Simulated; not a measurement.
How long does CCSD(T) take for C2H6N2?

C2H6N2 (SMILES CC(=N)N) has 10 atoms, and is taken here as neutral and with spin multiplicity 1. A run at the CCSD(T)/def2-TZVPP level (208 basis functions) took 91 s, on 2 threads of an Arm Neoverse V1. Every run below took under five minutes.

Neighbour distances: C–N 1.27 to 1.38 Å, C–C 1.50 Å, N–H 1.01 to 1.02 Å, C–H 1.09 Å. Single points, run with an electronic-structure code. Each run used 2 threads of an Arm Neoverse V1.

Method      Basis                       Energy (hartree)  Correlation energy (hartree)  HOMO–LUMO gap (eV)  Dipole (D)  Wall time  Notes
BLYP-D4     def2-TZVPP (208 functions)  −189.34353        –                             5.37                –           2.1 s
revPBE-D4   def2-TZVPP (208 functions)  −189.36995        –                             5.48                –           2.2 s
B97M-V      def2-TZVPP (208 functions)  −189.38708        –                             6.04                –           11 s
r²SCAN-D4   def2-TZVPP (208 functions)  −189.29527        –                             6.12                3.37        5.5 s      also forces
HSE06-D4    def2-TZVPP (208 functions)  −189.17402        –                             6.91                –           3.2 s
PBE0-D4     def2-TZVPP (208 functions)  −189.18483        –                             7.69                –           3.0 s
r²SCANh-D4  def2-TZVPP (208 functions)  −189.28527        –                             6.99                –           4.8 s
PBE-QIDH    def2-TZVPP (208 functions)  −189.15084        –                             –                   –           5.5 s      4 frozen orbitals
MP2         def2-QZVPP (408 functions)  −189.01554        −0.80340                      –                   –           25 s       4 frozen orbitals
RPA@PBE     def2-TZVPP (208 functions)  −189.37514        −1.21322                      –                   –           6.5 s      4 frozen orbitals
CCSD(T)     def2-TZVPP (208 functions)  −189.01631        −0.81325                      –                   –           91 s       4 frozen orbitals

With matching settings and hardware, PBE-QIDH/def2-TZVPP took about 2.6 times as long as BLYP-D4/def2-TZVPP, RPA@PBE/def2-TZVPP about 3.1 times and CCSD(T)/def2-TZVPP about 43 times. No ratio to BLYP-D4/def2-TZVPP is drawn for r²SCAN-D4/def2-TZVPP or MP2/def2-QZVPP, since the runs differ in settings.

The CCSD(T)/def2-TZVPP run was launched with:
    dft run in.yaml --threads 2 --pin off --events-out ev --progress --plain --max-ram 4352MiB

Times are wall-clock times, each measured once on a shared host, where other jobs can slow it. The times of the program are those of a development build of December 2026. Unless noted, its times include a search for a lower state from other starts. The results hold for the settings shown, and need not be converged.
